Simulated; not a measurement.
# ZrH2O2I2: results and run times by method

ZrH2O2I2 (SMILES [OH][Zr]([OH])([I])[I]) has 7 atoms, and is taken here as neutral and with spin multiplicity 3, which need not be its ground state. A run at the PBE0/def2-TZVPD level (256 basis functions) took 2.0 min, on 2 threads of an Arm Neoverse V1. Every run below took under five minutes.

Neighbour distances: Zr–I 2.73 Å, Zr–O 1.89 Å, O–H 0.96 Å. Single point, computed with an electronic-structure code. Settings: def2-TZVPD (256 functions); unrestricted; core potential. PBE0 took 2.0 min on 2 threads of an Arm Neoverse V1. Result: energy −794.18258 hartree.

Another geometry was used too. Neighbour distances: Zr–I 2.78 Å, Zr–O 1.84 Å, O–H 0.96 Å. Single point, run with an electronic-structure code. Settings: def2-SVP (121 functions); unrestricted; no search from other starts; core potential. r²SCAN-D4 took 8.7 s on 2 threads of an Arm Neoverse V1. Result: energy −794.30786 hartree.

The PBE0/def2-TZVPD run was launched with `dft run input.yaml --threads 2 --pin off --max-ram 5220MiB --events-out events.jsonl --progress --plain --runs-dir runs`.

Each time is the wall time of a single run on a host shared with other jobs, which makes it rough. The program was a development build of December 2026, and later builds may differ in speed. Unless noted, its times include a search for a lower state from other starts. The results hold for the settings shown, and need not be converged.
